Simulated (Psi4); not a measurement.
# Timings for C3N2: PBE, MP3 and more

C3N2 has 5 atoms, and is taken here with a charge of −1 and with spin multiplicity 2. A run at the MP3/aug-cc-pVDZ level (115 basis functions) took 82 s in Psi4, on 1 thread of an AMD EPYC 7R43 (Zen 3). Every run below took under five minutes.

Neighbour distances: C–N 1.17 Å, C–C 1.31 Å. Single points, computed with Psi4 1.11. Settings: aug-cc-pVDZ (115 functions); unrestricted.
- PBE (also forces): 52 s on 1 thread of an Intel Xeon Platinum 8124M (Skylake/Cascade Lake); energy −223.54712 hartree
- HF (also forces): 20 s on 1 thread of an Intel Xeon Platinum 8124M (Skylake/Cascade Lake); energy −222.48496 hartree
- CAM-B3LYP (also forces): 64 s on 1 thread of an AMD EPYC 9R45 (Zen 5); energy −223.68996 hartree
- DSD-PBEP86 (5 frozen orbitals; density fitting for correlation): 77 s on 1 thread of an AMD EPYC 7R43 (Zen 3); energy −223.34786 hartree
- MP2 (5 frozen orbitals): 19 s on 1 thread of an Intel Xeon Platinum 8124M (Skylake/Cascade Lake); energy −223.14781 hartree, correlation energy −0.66284 hartree
- MP3 (5 frozen orbitals): 82 s on 1 thread of an AMD EPYC 7R43 (Zen 3); energy −223.15639 hartree, correlation energy −0.67142 hartree

No ratio to PBE is drawn for the higher levels, since the runs differ in hardware or settings. The highest filled level lies above zero in at least one run, where the extra charge is then held only by the finite basis. ⟨S²⟩ of the unrestricted determinant reaches 0.98, against 0.75 for a pure spin state.

The MP3 run was launched with `psi4 input.in input.out -n 1`.

Each time is the wall time of a single run on a host shared with other jobs, which makes it rough. Results belong to these settings; their convergence is not shown here.
